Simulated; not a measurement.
# What PBE and CCSD(T) cost for CH2Cl2

CH2Cl2 has 5 atoms, and is taken here as neutral and with spin multiplicity 1. A run at the CCSD(T)/def2-TZVPP level (143 basis functions) took 6.5 s, on 2 threads of an Arm Neoverse N1. Every run below took under a minute.

Neighbour distances: C–Cl 1.76 Å, C–H 1.09 Å. The geometry need not be a minimum. Single points, run with an electronic-structure code. Each one ran with 2 threads of an Arm Neoverse N1.

| Method | Basis | Energy (hartree) | Correlation energy (hartree) | HOMO–LUMO gap (eV) | Wall time | Notes |
| --- | --- | --- | --- | --- | --- | --- |
| BLYP-D4 | def2-TZVPP (143 functions) | −959.72789 | – | – | 1.9 s |  |
| PBE-D4 | def2-TZVPP (143 functions) | −959.32213 | – | – | 1.8 s |  |
| B97M-V | def2-TZVPP (143 functions) | −959.50571 | – | – | 9.5 s |  |
| r²SCAN-D4 | def2-TZVPP (143 functions) | −959.66096 | – | – | 4.4 s |  |
| HF | STO-3G (25 functions) | −947.71085 | – | – | 0.15 s |  |
| B3LYP-D4 | def2-TZVPP (143 functions) | −959.78337 | – | – | 2.7 s |  |
| PBE0-D4 | def2-TZVPP (143 functions) | −959.39963 | – | 8.69 | 2.5 s |  |
| ωB97M-V | def2-TZVPP (143 functions) | −959.67951 | – | – | 8.5 s |  |
| PBE-QIDH | def2-TZVPP (143 functions) | −959.22373 | – | – | 4.2 s | 11 frozen orbitals |
| MP2 | def2-QZVPP (257 functions) | −958.69563 | −0.60476 | – | 10 s | 11 frozen orbitals |
| RPA@PBE | def2-TZVPP (143 functions) | −958.94320 | −0.91378 | – | 3.5 s | 11 frozen orbitals |
| CCSD(T) | def2-TZVPP (143 functions) | −958.68264 | −0.61929 | – | 6.5 s | 11 frozen orbitals |

With matching settings and hardware, PBE-QIDH/def2-TZVPP took about 2.4 times as long as PBE-D4/def2-TZVPP, RPA@PBE/def2-TZVPP about 2.0 times and CCSD(T)/def2-TZVPP about 3.7 times. No ratio to PBE-D4/def2-TZVPP is drawn for MP2/def2-QZVPP, since the runs differ in settings.

The CCSD(T)/def2-TZVPP run was launched with `dft run in.yaml --threads 2 --pin off --events-out ev --progress --plain --max-ram 4352MiB`.

Each time is the wall time of a single run on a host shared with other jobs, which makes it rough. The program was a development build of December 2026, and later builds may differ in speed. Unless noted, its times include a search for a lower state from other starts. Results belong to these settings; their convergence is not shown here.
